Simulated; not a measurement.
# CuSi11O23 at 4 levels of theory: results, times and hardware

The system is a supercell of composition CuSi11O23 with a charge of +1 per cell. A run at the HSE06 level (35 atoms, 1×1×1 shifted k mesh) finished in 95 s, on 8 threads of an Arm Neoverse V2, building on an earlier run. Every run below took under five minutes.

Cell: 35 atoms, edges of 7.454, 7.454 and 10.042 Å, angles of 70.3°, 70.3° and 71.4°, 13.75 Å³ per atom. Single points with forces, run with an electronic-structure code. Settings: a 1×1×1 shifted k mesh; spin-polarised; total moment held. Each one ran with 8 threads of an Arm Neoverse V2.
- LDA (plane waves to 420 eV with PAW (an earlier set)): 6.3 s; gap 0.65 eV, largest force 0.585 eV/Å, net moment 2.00 μB
- PBE (plane waves to 550 eV with PAW (an earlier set)): 8.6 s; gap 0.76 eV, largest force 0.013 eV/Å, net moment 2.00 μB
- r²SCAN (plane waves to 500 eV with PAW (an earlier set)): 14 s; gap 1.14 eV, largest force 0.468 eV/Å, net moment 2.00 μB
- HSE06 (plane waves to 420 eV with PAW (an earlier set); started from an earlier run; also populations, field gradients and analysis of states): 95 s; gap 2.36 eV, largest force 0.712 eV/Å, net moment 2.00 μB

No ratio to PBE is drawn for r²SCAN or HSE06, since the runs differ in settings. From LDA to HSE06 the gap goes from 0.65 to 2.36 eV.

The HSE06 run was launched with `dft run input.yaml --threads 8 --pin off --max-ram 19783MiB --backend cpu --events-out ev --progress --plain --runs-dir out`.

Each time is the wall time of a single run on a shared host, where other jobs can slow it. The times of the program are those of a development build of December 2026. With spin, its times can include a search for a lower state. Gaps lie between the cell's highest filled and lowest empty level on the k mesh. The 1×1×1 mesh is coarse, and a denser one would cost more. The results hold for the settings shown, and need not be converged.
